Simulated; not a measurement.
# Rb5H4: results and run times by method

Rb5H4 has 9 atoms, and is taken here as neutral and with spin multiplicity 2. A run at the CCSD(T)/def2-SVP level (140 basis functions) took 4.2 min, on 4 threads of an Arm Neoverse V1, building on an earlier run. Every run below took under five minutes.

Neighbour distances: Rb–Rb 4.03 to 5.31 Å, Rb–H 2.58 to 2.94 Å. Single points, computed with an electronic-structure code. Settings: unrestricted; no search from other starts. Each one ran with 4 threads of an Arm Neoverse V1.

| Method | Basis | Energy (hartree) | Correlation energy (hartree) | Dipole (D) | Wall time | Notes |
| --- | --- | --- | --- | --- | --- | --- |
| PBE-D4 | def2-TZVP (189 functions) | −122.80589 | – | 5.11 | 10 s | core potential; started from an earlier run; also forces |
| r²SCAN-D4 | def2-TZVP (189 functions) | −122.88254 | – | – | 19 s | core potential; started from an earlier run |
| HF | STO-3G (114 functions) | −14540.23443 | – | – | 3.2 s |  |
| HSE06-D4 | def2-TZVP (189 functions) | −122.79833 | – | – | 11 s | core potential; started from an earlier run |
| LC-ωPBE | def2-TZVP (189 functions) | −122.96487 | – | – | 8.5 s | core potential; started from an earlier run |
| PBE0-D4 | def2-TZVP (189 functions) | −122.80803 | – | – | 11 s | core potential; started from an earlier run |
| MP2 | def2-TZVP (189 functions) | −121.68629 | −0.41360 | – | 4.8 s | no frozen orbitals; core potential; started from an earlier run |
| CCSD(T) | def2-SVP (140 functions) | −121.66204 | −0.39643 | – | 4.2 min | no frozen orbitals; core potential; started from an earlier run |

No ratio to PBE-D4/def2-TZVP is drawn for the higher levels, since the runs differ in settings.

The CCSD(T)/def2-SVP run was launched with `dft run in.yaml --threads 4 --pin off --events-out ev --progress --plain --max-ram 4787MiB`.

Times are wall-clock times, each measured once on a host shared with other jobs, which makes it rough. The program was a development build of December 2026, and later builds may differ in speed. The results hold for the settings shown, and need not be converged.
